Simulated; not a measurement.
# The cost of calculations on C3H5ClN2Si

C3H5ClN2Si (SMILES [SiH3]n1nccc1Cl) has 12 atoms, and is taken here as neutral and with spin multiplicity 1. A run at the CCSD(T)/def2-SVP level (131 basis functions) finished in 31 s, on 2 threads of an Arm Neoverse V2.

Neighbour distances include: C–Cl 1.72 Å, Si–N 1.79 Å, N–N 1.36 Å, C–N 1.32 to 1.37 Å. Single points, run with an electronic-structure code. Hardware for each run: 2 threads of an Arm Neoverse V2.
- PBE0 (def2-SVPD, 191 functions; also forces): 9.9 s; energy −975.59394 hartree, HOMO–LUMO gap 6.97 eV, dipole 0.76 D
- MP2 (def2-TZVPP, 309 functions; 15 frozen orbitals): 15 s; energy −975.12173 hartree, correlation energy −1.19211 hartree
- CCSD(T) (def2-SVP, 131 functions; 15 frozen orbitals): 31 s; energy −974.45139 hartree, correlation energy −1.03877 hartree

No ratio to PBE0/def2-SVPD is drawn for MP2/def2-TZVPP or CCSD(T)/def2-SVP, since the runs differ in settings.

Another geometry was used too. Neighbour distances include: C–Cl 1.70 Å, Si–N 1.76 Å, N–N 1.34 Å, C–N 1.31 to 1.35 Å. Single point, run with an electronic-structure code. Settings: def2-SVP (131 functions); no search from other starts. r²SCAN-D4 took 3.6 s on 2 threads of an Arm Neoverse V2. Result: energy −975.92322 hartree, HOMO–LUMO gap 5.45 eV.

The CCSD(T)/def2-SVP run was launched with `dft run input.yaml --threads 2 --pin off --max-ram 5220MiB --events-out events.jsonl --progress --plain --runs-dir runs`.

Each time is the wall time of a single run on a shared host, where other jobs can slow it. The times of the program are those of a development build of December 2026. Unless noted, its times include a search for a lower state from other starts. Results belong to these settings; their convergence is not shown here.
